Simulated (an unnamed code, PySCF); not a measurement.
How long does CCSD(T) take for CH5ClSi?

CH5ClSi (SMILES [SiH3]CCl) has 8 atoms, and is taken here as neutral and with spin multiplicity 1. A run at the CCSD(T)/def2-TZVPP level (185 basis functions) finished in 33 s in the unnamed code, on 2 threads of an Arm Neoverse V2.

Neighbour distances: C–Cl 1.79 Å, Si–C 1.88 Å, Si–H 1.48 to 1.49 Å, C–H 1.09 Å. Single points, run with the unnamed code. Settings: def2-TZVPP (185 functions). Each run used 2 threads of an Arm Neoverse V2.

Method     Energy (hartree)  Correlation energy (hartree)  HOMO–LUMO gap (eV)  Wall time  Notes
PBE-D4     −790.43892        –                             –                   1.9 s
r²SCAN-D4  −790.75220        –                             –                   4.0 s
B3LYP-D4   −790.88842        –                             –                   2.3 s
PBE0-D4    −790.51462        –                             8.21                2.4 s
ωB97M-V    −790.75904        –                             –                   7.5 s
CCSD(T)    −789.81091        −0.56614                      –                   33 s       11 frozen orbitals

With matching settings and hardware, r²SCAN-D4 took about 2.1 times as long as PBE-D4, ωB97M-V about 4.1 times and CCSD(T) about 18 times.

Another geometry was used too. Neighbour distances: C–Cl 1.79 Å, Si–C 1.89 Å, Si–H 1.49 to 1.50 Å, C–H 1.10 Å. NMR calculations, computed with PySCF 2.14.0 (with in-house routines). Settings: pcSseg-2 (192 functions); density fitting. Each run used 1 thread of an Arm Neoverse V1.

Method  Mean C shielding (ppm)  Mean H shielding (ppm)  HOMO–LUMO gap (eV)
PBE     149.8                   27.47                   5.81
B3LYP   149.6                   27.80                   7.55

The CCSD(T)/def2-TZVPP run was launched with:
    dft run in.yaml --threads 2 --pin off --events-out ev --progress --plain --max-ram 4352MiB

Times are wall-clock times, each measured once on a shared host, where other jobs can slow it. The unnamed code was a development build of December 2026, and later builds may differ in speed. Unless noted, its times include a search for a lower state from other starts. The results hold for the settings shown, and need not be converged.
